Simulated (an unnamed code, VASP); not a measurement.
# Sn8Ge10 at 2 levels of theory: results, times and hardware

The system is an interface cell of composition Sn8Ge10. A run at the HSE06 level (18 atoms, 4×4×1 k mesh) needed 14 s in the unnamed code, on one NVIDIA GB200 GPU and 8 threads of an Arm Neoverse V2.

Cell: 18 atoms, edges of 4.624, 4.624 and 30.601 Å, angles of 90°, 90° and 120°. Single point with forces, populations and analysis of states, run with the unnamed code. Settings: plane waves to 420 eV with PAW; a 4×4×1 k mesh; no spin polarisation. HSE06 took 14 s on one NVIDIA GB200 GPU and 8 threads of an Arm Neoverse V2. Result: no gap, largest force 0.114 eV/Å.

The cell is the same as above. Single point with forces and stress, run with VASP 6.6.1. Settings: plane waves to 410 eV with PAW (Ge_d, Sn_d); a 6×6×1 k mesh; no spin polarisation; PBEsol, with 1 MPI rank on an AMD EPYC (Zen 5). Result: no gap, largest force 0.017 eV/Å.

The HSE06 run was launched with `dft run in.yaml --threads 8 --pin off --max-ram 118750MiB --runs-dir r --events-out ev --progress --plain --backend cuda --devices 0, --max-vram 170GiB`.

Times are wall-clock times, each measured once on a shared host, where other jobs can slow it. Other jobs may have used the GPU too. The unnamed code was a development build of December 2026, and later builds may differ in speed. The results hold for the settings shown, and need not be converged.
